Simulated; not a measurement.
# The cost of calculations on BH2Te

BH2Te (SMILES B[Te]) has 4 atoms, and is taken here as neutral and with spin multiplicity 2. A run at the CCSD(T)/def2-TZVPP level (109 basis functions) finished in 20 s, on 2 threads of an Arm Neoverse N1. Every run below took under a minute.

Neighbour distances: B–Te 2.08 Å, B–H 1.19 Å. Single points, computed with an electronic-structure code. Settings: def2-TZVPP (109 functions); unrestricted; core potential. Each run used 2 threads of an Arm Neoverse N1.

| Method | Energy (hartree) | Correlation energy (hartree) | Wall time | Notes |
| --- | --- | --- | --- | --- |
| PBE-D4 | −294.00613 | – | 4.8 s |  |
| r²SCAN-D4 | −294.14595 | – | 12 s |  |
| B3LYP-D4 | −294.16063 | – | 3.4 s |  |
| PBE0-D4 | −294.03259 | – | 3.3 s |  |
| ωB97M-V | −294.01094 | – | 14 s |  |
| CCSD(T) | −293.40734 | −0.55318 | 20 s | 5 frozen orbitals |

No ratio to PBE-D4 is drawn for the higher levels, because of different settings or searches for a lower state.

The CCSD(T) run was launched with `dft run in.yaml --threads 2 --pin off --events-out ev --progress --plain --max-ram 4352MiB`.

Times are wall-clock times, each measured once on a shared host, where other jobs can slow it. The program was a development build of December 2026, and later builds may differ in speed. Unless noted, its times include a search for a lower state from other starts. Results belong to these settings; their convergence is not shown here.
